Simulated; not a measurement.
# SiPNH: results and run times by method

SiPNH has 4 atoms, and is taken here with a charge of +1 and with spin multiplicity 5, which need not be its ground state. A run at the CCSDT(Q)/cc-pVDZ level (55 basis functions) took 65 s, on 1 thread of an Arm Neoverse V2.

Neighbour distances: Si–P 2.17 Å, Si–N 1.71 Å, P–H 1.43 Å. Single points, run with an electronic-structure code. Each run used 1 thread of an Arm Neoverse V2.

| Method | Basis | Energy (hartree) | Correlation energy (hartree) | Wall time | Notes |
| --- | --- | --- | --- | --- | --- |
| PBE | cc-pVDZ (55 functions) | −685.31302 | – | 6.0 s | unrestricted |
| revPBE | cc-pVDZ (55 functions) | −685.55029 | – | 5.5 s | unrestricted |
| r²SCAN | cc-pVDZ (55 functions) | −685.60212 | – | 12 s | unrestricted; also forces |
| HF | cc-pVDZ (55 functions) | −684.29103 | – | 2.8 s | unrestricted |
| B3LYP | cc-pVDZ (55 functions) | −685.71660 | – | 5.5 s | unrestricted |
| ωB97M-V | cc-pVDZ (55 functions) | −685.62546 | – | 24 s | unrestricted; also forces |
| ωB97X-V | cc-pVDZ (55 functions) | −685.54905 | – | 20 s | unrestricted |
| B2PLYP | cc-pVDZ (55 functions) | −685.37534 | – | 8.5 s | 11 frozen orbitals; unrestricted |
| MP2 | cc-pVDZ (55 functions) | −684.53481 | −0.25505 | 4.0 s | 11 frozen orbitals; restricted open-shell |
| RPA@PBE | cc-pVDZ (55 functions) | −684.74550 | −0.49408 | 8.5 s | 11 frozen orbitals; unrestricted |
| CCSD(T) | cc-pVDZ (55 functions) | −684.59316 | −0.30213 | 14 s | 11 frozen orbitals; unrestricted; also forces |
| CCSDT | STO-3G (24 functions) | −676.64573 | −0.09765 | 2.6 s | 11 frozen orbitals; unrestricted; also forces |
| CCSDT(Q) | cc-pVDZ (55 functions) | −684.59621 | −0.30517 | 65 s | 11 frozen orbitals; unrestricted |

No ratio to PBE/cc-pVDZ is drawn for the higher levels, because of different settings or searches for a lower state. CCSDT(Q)/cc-pVDZ lies 3.05 millihartree below CCSD(T)/cc-pVDZ.

The CCSDT(Q)/cc-pVDZ run was launched with `dft run in.yaml --threads 1 --pin off --events-out ev --progress --plain --max-ram 2393MiB`.

Each time is the wall time of a single run on a host shared with other jobs, which makes it rough. The times of the program are those of a development build of December 2026. Unless noted, its times include a search for a lower state from other starts. Results belong to these settings; their convergence is not shown here.
